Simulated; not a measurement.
# How long does r²SCAN take for Ta12CNH?

The system is a slab of composition Ta12CNH. A run at the r²SCAN level (15 atoms, 5×5×1 k mesh) finished in 2.9 min, on 4 threads of an Arm Neoverse V2.

Cell: 15 atoms, edges of 5.720, 5.720 and 24.886 Å, angles of 90°, 90° and 109.5°. Single points with forces, run with an electronic-structure code. Settings: a 5×5×1 k mesh; no spin polarisation. Each run used 4 threads of an Arm Neoverse V2.

| Method | Basis | Gap (eV) | Largest force (eV/Å) | Wall time | Notes |
| --- | --- | --- | --- | --- | --- |
| PBE | PAW, 420 eV | none | 0.579 | 18 s |  |
| r²SCAN | PAW, 500 eV | none | 1.229 | 2.9 min | also DOS |

No cost ratio is given, since the runs differ in settings. The forces show that the atoms are well away from equilibrium.

The r²SCAN run was launched with `dft run input.yaml --threads 4 --pin off --max-ram 11264MiB --backend cpu --events-out ev --progress --plain --runs-dir out`.

Times are wall-clock times, each measured once on a shared host, where other jobs can slow it. The program was a development build of December 2026, and later builds may differ in speed. The results hold for the settings shown, and need not be converged.
